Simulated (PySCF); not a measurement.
# The cost of calculations on H2Cl2F

H2Cl2F has 5 atoms, and is taken here with a charge of −1 and with spin multiplicity 1. An NMR calculation at the PBE0/aug-pcSseg-2 level (216 basis functions) took 22 s in PySCF, on 1 thread of an Arm Neoverse N1. Every run below took under a minute.

Neighbour distances: Cl–H 1.43 Å, F–H 0.96 Å. No bond of normal length joins HF, HCl and Cl, which come within 1.75 Å. TDDFT calculation with polarisability, run with PySCF 2.14.0 (with in-house routines). Settings: def2-SVPD (93 functions); density fitting. CAM-B3LYP (6 singlets and 2 triplets) took 6.8 s on 1 thread of an Arm Neoverse N1. Result: lowest singlet excitation 7.33 eV, HOMO–LUMO gap 10.39 eV.

The geometry is the same as above. NMR calculation with field gradients, run with PySCF 2.14.0 (with in-house routines). Settings: aug-pcSseg-2 (216 functions); density fitting. PBE0 took 22 s on 1 thread of an Arm Neoverse N1. Result: mean H shielding 18.83 ppm, HOMO–LUMO gap 6.70 eV.

Times are wall-clock times, each measured once on a shared host, where other jobs can slow it. Results belong to these settings; their convergence is not shown here.
